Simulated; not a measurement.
# Al4B2: results and run times by method

Al4B2 has 6 atoms, and is taken here as neutral and with spin multiplicity 1. A run at the B2PLYP/def2-TZVP level (210 basis functions) needed 3.8 s, on 4 threads of an Intel Xeon Platinum 8581C (Emerald Rapids), building on an earlier run. Every run below took under ten seconds.

Neighbour distances: Al–Al 2.70 Å, Al–B 1.99 to 2.07 Å. Single points, run with an electronic-structure code. Settings: def2-TZVP (210 functions); no search from other starts; started from an earlier run. Each one ran with 4 threads of an Intel Xeon Platinum 8581C (Emerald Rapids).
- PBE-D4 (also forces): 1.5 s; energy −1018.64796 hartree, HOMO–LUMO gap 0.44 eV, dipole 1.07 D
- r²SCAN-D4: 2.4 s; energy −1019.09190 hartree, HOMO–LUMO gap 0.51 eV
- HF: 3.9 s; energy −1016.77202 hartree, HOMO–LUMO gap 4.99 eV
- PBE0-D4: 2.0 s; energy −1018.70797 hartree, HOMO–LUMO gap 1.50 eV
- B2PLYP (22 frozen orbitals): 3.8 s; energy −1018.70809 hartree

No ratio to PBE-D4 is drawn for r²SCAN-D4, PBE0-D4 or B2PLYP, since the runs differ in settings.

The B2PLYP run was launched with `dft run in.yaml --threads 4 --pin off --events-out ev --progress --plain --max-ram 4787MiB`.

Each time is the wall time of a single run on a shared host, where other jobs can slow it. The times of the program are those of a development build of December 2026. Results belong to these settings; their convergence is not shown here.
